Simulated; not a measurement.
# CH5AlFSi: results and run times by method

CH5AlFSi (SMILES C[SiH2][Al+][F]) has 9 atoms, and is taken here with a charge of +1 and with spin multiplicity 1. A run at the CCSD(T)/def2-SVP level (89 basis functions) finished in 3.6 s, on 1 thread of an Intel Xeon 6975P-C (Granite Rapids).

Neighbour distances include: Al–Si 2.53 Å, Al–F 1.65 Å, Si–C 1.88 Å, Si–H 1.49 Å. Single points, run with an electronic-structure code. Hardware for each run: 1 thread of an Intel Xeon 6975P-C (Granite Rapids).
- PBE0 (def2-TZVPD, 208 functions; also forces): 6.0 s; energy −672.36769 hartree, HOMO–LUMO gap 6.85 eV
- MP2 (def2-TZVPP, 216 functions; 12 frozen orbitals): 4.2 s; energy −671.56972 hartree, correlation energy −0.60235 hartree
- CCSD(T) (def2-SVP, 89 functions; 12 frozen orbitals): 3.6 s; energy −671.13278 hartree, correlation energy −0.52891 hartree

No ratio to PBE0/def2-TZVPD is drawn for MP2/def2-TZVPP or CCSD(T)/def2-SVP, since the runs differ in settings.

Another geometry was used too. Neighbour distances include: Al–Si 2.49 Å, Al–F 1.63 Å, Si–C 1.90 Å, Si–H 1.48 Å. Single point, computed with an electronic-structure code. Settings: def2-SVP (89 functions); no search from other starts. r²SCAN-D4 took 1.2 s on 1 thread of an Intel Xeon 6975P-C (Granite Rapids). Result: energy −672.26707 hartree, HOMO–LUMO gap 5.54 eV.

The CCSD(T)/def2-SVP run was launched with `dft run input.yaml --threads 1 --pin off --max-ram 2610MiB --events-out events.jsonl --progress --plain --runs-dir runs`.

Times are wall-clock times, each measured once on a shared host, where other jobs can slow it. The program was a development build of December 2026, and later builds may differ in speed. Unless noted, its times include a search for a lower state from other starts. The results hold for the settings shown, and need not be converged.
